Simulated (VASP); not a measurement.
# What PBE and r²SCAN cost for Sr5B3O9Br

The system is a periodic cell of composition Sr5B3O9Br. A run at the r²SCAN level (36 atoms, 3×3×3 k mesh) took 5.1 min in VASP, on one NVIDIA H100 GPU and 4 MPI ranks on an AMD EPYC 7R13 (Zen 3).

Cell: 36 atoms, space group C222_1, edges of 8.812, 8.812 and 7.614 Å, angles of 90°, 90° and 109.8°, 15.45 Å³ per atom. Single points with forces, stress and field gradients, run with VASP 6.6.1. Settings: a 3×3×3 k mesh; no spin polarisation. Each run used one NVIDIA H100 GPU and 4 MPI ranks on an AMD EPYC 7R13 (Zen 3).

| Method | Basis | Gap (eV) | Pressure (GPa) | Largest force (eV/Å) | Wall time |
| --- | --- | --- | --- | --- | --- |
| PBE | PAW (B, Br, O, Sr_sv), 520 eV | 3.92 | 0.0 | 0.045 | 2.6 min |
| r²SCAN | PAW (B, Br, O, Sr_sv), 580 eV | 4.45 | −2.5 | 0.309 | 5.1 min |

No ratio is drawn from the two times, since the runs differ in settings. The time of r²SCAN includes a first step with PBE, which took 2.5 min.

Each step of the r²SCAN run was launched with `mpirun -np 4 vasp_std > vasp.out`.

Times are wall-clock times, each measured once on a host shared with other jobs, which makes it rough. Other jobs may have used the GPU too. Gaps are read on the k mesh, which can miss the band edges. Results belong to these settings; their convergence is not shown here.
